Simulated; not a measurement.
# C2H5AlSn: results and run times by method

C2H5AlSn has 9 atoms, and is taken here as neutral and with spin multiplicity 1. A run at the r²SCAN-D4/def2-SVP level (97 basis functions) needed 4.8 s, on 2 threads of an Intel Xeon at 2.5 GHz (Skylake/Cascade Lake). Every run below took under ten seconds.

Neighbour distances include: Al–Sn 2.70 Å, Sn–C 2.28 to 2.48 Å, Al–C 1.96 Å, C–C 1.45 Å. Single points, computed with an electronic-structure code. Hardware for each run: 2 threads of an Intel Xeon at 2.5 GHz (Skylake/Cascade Lake).
- r²SCAN-D4 (def2-SVP, 97 functions; no search from other starts; core potential): 4.8 s; energy −535.76603 hartree, HOMO–LUMO gap 2.19 eV
- HF (STO-3G, 51 functions): 2.0 s; energy −6279.91134 hartree

No cost ratio is given, since the runs differ in settings.

The r²SCAN-D4/def2-SVP run was launched with `dft run input.yaml --threads 2 --pin off --max-ram 4350MiB --events-out events.jsonl --progress --plain --runs-dir runs`.

Times are wall-clock times, each measured once on a shared host, where other jobs can slow it. The program was a development build of December 2026, and later builds may differ in speed. Unless noted, its times include a search for a lower state from other starts. Results belong to these settings; their convergence is not shown here.
